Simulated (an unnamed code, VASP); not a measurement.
# The cost of calculations on InAs

The system is a crystal of composition InAs. A run at the HSE06 level (4 atoms, 6×6×2 k mesh) took 59 min in VASP, with 1 MPI rank on an Intel Xeon Platinum 8259CL (Cascade Lake).

Cell: 4 atoms, space group P6_3/mmc, edges of 4.608, 4.608 and 5.996 Å, angles of 90°, 90° and 120°, 27.56 Å³ per atom. Single points with forces and stress, computed with VASP 6.6.1. Settings: no spin polarisation.

| Method | Basis | k mesh | Gap (eV) | Pressure (GPa) | Wall time | Hardware | Notes |
| --- | --- | --- | --- | --- | --- | --- | --- |
| PBE | PAW (As, In_d), 520 eV | 6×6×4 | none | 2.1 | 48 s | 1 MPI rank, Intel Xeon Platinum 8488C (Sapphire Rapids) | also fields on a grid |
| r²SCAN | PAW (As, In_d), 520 eV | 6×6×4 | none | 0.0 | 94 s | 1 MPI rank, Intel Xeon 6975P-C (Granite Rapids) |  |
| HSE06 | PAW (As, In_d), 400 eV | 6×6×2 | none | −0.1 | 59 min | 1 MPI rank, Intel Xeon Platinum 8259CL (Cascade Lake) |  |

No ratio to PBE is drawn for r²SCAN or HSE06, since the runs differ in hardware and settings. The times of r²SCAN and HSE06 include a first step with PBE, which took 20 s and 17 s.

Starting cell: 4 atoms, space group P6_3/mmc, edges of 4.017, 4.017 and 6.901 Å, angles of 90°, 90° and 120°, 24.11 Å³ per atom. Relaxation of cell and atoms, run with the unnamed code. Further output: fields on a grid. Settings: plane waves to 500 eV with PAW; a 6×6×4 k mesh; no spin polarisation; r²SCAN. Result: relaxed volume 23.32 Å³/atom, no gap.

Each step of the HSE06 run was launched with `mpirun -np 1 vasp_std > vasp.out`.

Each time is the wall time of a single run on a host shared with other jobs, which makes it rough. The 6×6×2 mesh is coarse, and a denser one would cost more. The results hold for the settings shown, and need not be converged.
